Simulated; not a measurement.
# How long does ωB97X take for GaAlSi2H8?

GaAlSi2H8 has 12 atoms, and is taken here with a charge of +1 and with spin multiplicity 2. A run at the ωB97X/def2-QZVPP level (539 basis functions) took 4.5 min, on 4 threads of an Arm Neoverse V2. Every run below took under five minutes.

Neighbour distances include: Ga–Si 2.40 Å, Si–Si 2.38 Å, Al–Si 2.43 Å, Ga–H 1.62 Å. Single point, computed with an electronic-structure code. Settings: def2-QZVPP (539 functions); unrestricted. ωB97X took 4.5 min on 4 threads of an Arm Neoverse V2. Result: energy −2750.82432 hartree.

Another geometry was used too. Neighbour distances include: Ga–Si 2.40 Å, Si–Si 2.36 Å, Al–Si 2.44 Å, Ga–H 1.57 Å. Single point with forces, computed with an electronic-structure code. Settings: aug-pcseg-2 (393 functions); unrestricted. r²SCAN50 took 63 s on 4 threads of an Arm Neoverse V1. Result: energy −2750.60981 hartree.

The ωB97X/def2-QZVPP run was launched with `dft run input.yaml --threads 4 --pin off --max-ram 10800MiB --backend cpu --events-out ev --progress --plain --runs-dir out`.

Times are wall-clock times, each measured once on a shared host, where other jobs can slow it. The program was a development build of December 2026, and later builds may differ in speed. Unless noted, its times include a search for a lower state from other starts. The results hold for the settings shown, and need not be converged.
